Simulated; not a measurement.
# The cost of calculations on GaSiH3OCl

GaSiH3OCl has 7 atoms, and is taken here with a charge of +1 and with spin multiplicity 1. A run at the r²SCAN-D4/def2-SVP level (97 basis functions) needed 1.6 s, on 1 thread of an Intel Xeon 6975P-C (Granite Rapids).

Neighbour distances: Ga–Cl 2.66 Å, Si–Cl 2.07 Å, Si–O 1.67 Å, O–H 0.96 Å. No bond of normal length joins GaSiHOCl, H and H, which come within 0.81 Å. Single points, run with an electronic-structure code. Each one ran with 1 thread of an Intel Xeon 6975P-C (Granite Rapids).

| Method | Basis | Energy (hartree) | HOMO–LUMO gap (eV) | Wall time | Notes |
| --- | --- | --- | --- | --- | --- |
| r²SCAN-D4 | def2-SVP (97 functions) | −2750.72458 | 3.69 | 1.6 s | no search from other starts |
| HF | STO-3G (44 functions) | −2716.47289 | – | 1.5 s |  |

No cost ratio is given, since the runs differ in settings.

The r²SCAN-D4/def2-SVP run was launched with `dft run input.yaml --threads 1 --pin off --max-ram 2610MiB --events-out events.jsonl --progress --plain --runs-dir runs`.

Each time is the wall time of a single run on a host shared with other jobs, which makes it rough. The program was a development build of December 2026, and later builds may differ in speed. Unless noted, its times include a search for a lower state from other starts. The results hold for the settings shown, and need not be converged.
